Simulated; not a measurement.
The cost of calculations on C2H3AlB

C2H3AlB (SMILES B#C[CH-][AlH2]) has 7 atoms, and is taken here with a charge of −1 and with spin multiplicity 1. A geometry optimisation at the PBE0-D4/def2-TZVPD level (181 basis functions) needed 89 s, on 2 threads of an Arm Neoverse V2. Every run below took under five minutes.

Neighbour distances at the start include: Al–C 1.94 Å, C–C 1.36 Å, B–C 1.37 Å, Al–H 1.63 to 1.64 Å. Geometry optimisations, computed with an electronic-structure code.

Method   Basis                       Energy (hartree)  Wall time  Hardware
BLYP-D4  def2-SVP (75 functions)     −345.00264        14 s       1 thread, AMD EPYC 9R45 (Zen 5)
PBE0-D4  def2-TZVPD (181 functions)  −344.99201        89 s       2 threads, Arm Neoverse V2

No ratio is drawn from the two times, since the runs differ in hardware and settings.

The PBE0-D4/def2-TZVPD run was launched with:
    dft run in.yaml --threads 2 --pin off --events-out ev --progress --plain --max-ram 4352MiB

Times are wall-clock times, each measured once on a host shared with other jobs, which makes it rough. The program was a development build of December 2026, and later builds may differ in speed. Unless noted, its times include a search for a lower state from other starts. Results belong to these settings; their convergence is not shown here.
